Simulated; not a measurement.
# The cost of calculations on ZnO

The system is a crystal of composition ZnO. A run at the r²SCAN level (12 atoms, 8×8×8 k mesh) took 3.9 min, on 1 thread of an Intel Xeon.

Cell: 12 atoms, space group I-43d, edges of 5.690 Å, angles of 109.5°, 11.82 Å³ per atom. Single points with forces, stress, bands on a path, DOS, populations and fields on a grid, run with an electronic-structure code. Settings: an 8×8×8 k mesh; no spin polarisation. Each run used 1 thread of an Intel Xeon.
- PBE (plane waves to 420 eV with PAW): 2.3 min; gap 0.44 eV, pressure 0.0 GPa
- r²SCAN (plane waves to 500 eV with PAW): 3.9 min; gap 0.88 eV, pressure −6.1 GPa

No cost ratio is given, since the runs differ in settings.

The r²SCAN run was launched with `dft run input.yaml --threads 1 --pin off --max-ram 2560MiB --backend cpu --events-out ev --progress --plain --runs-dir out`.

Times are wall-clock times, each measured once on a host shared with other jobs, which makes it rough. The times of the program are those of a development build of December 2026. Gaps are read on the k mesh, which can miss the band edges. Results belong to these settings; their convergence is not shown here.
